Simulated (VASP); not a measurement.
# The cost of calculations on GeBr4

The system is a periodic cell of composition GeBr4. A run at the r²SCAN level (5 atoms, 4×4×4 k mesh) finished in 9.6 min in VASP, with 1 MPI rank on an AMD EPYC (Zen 5). Every run below took under ten minutes.

Cell: 5 atoms, edges of 7.193, 7.193 and 6.705 Å, angles of 117.3°, 117.3° and 54.9°, 48.58 Å³ per atom. Single points with forces and stress, computed with VASP 6.6.1. Settings: a 4×4×4 k mesh; no spin polarisation. Hardware for each run: 1 MPI rank on an AMD EPYC (Zen 5).
- PBE (plane waves to 500 eV with PAW (Br, Ge_d)): 2.3 min; gap 3.05 eV, pressure 0.0 GPa, largest force 0.003 eV/Å
- r²SCAN (plane waves to 550 eV with PAW (Br, Ge_d)): 9.6 min; gap 3.49 eV, pressure −0.9 GPa, largest force 0.325 eV/Å

No ratio is drawn from the two times, since the runs differ in settings. The time of r²SCAN includes a first step with PBE, which took 2.2 min.

Each step of the r²SCAN run was launched with `mpirun -np 1 vasp_std > vasp.out`.

Each time is the wall time of a single run on a host shared with other jobs, which makes it rough. Gaps are read on the k mesh, which can miss the band edges. Results belong to these settings; their convergence is not shown here.
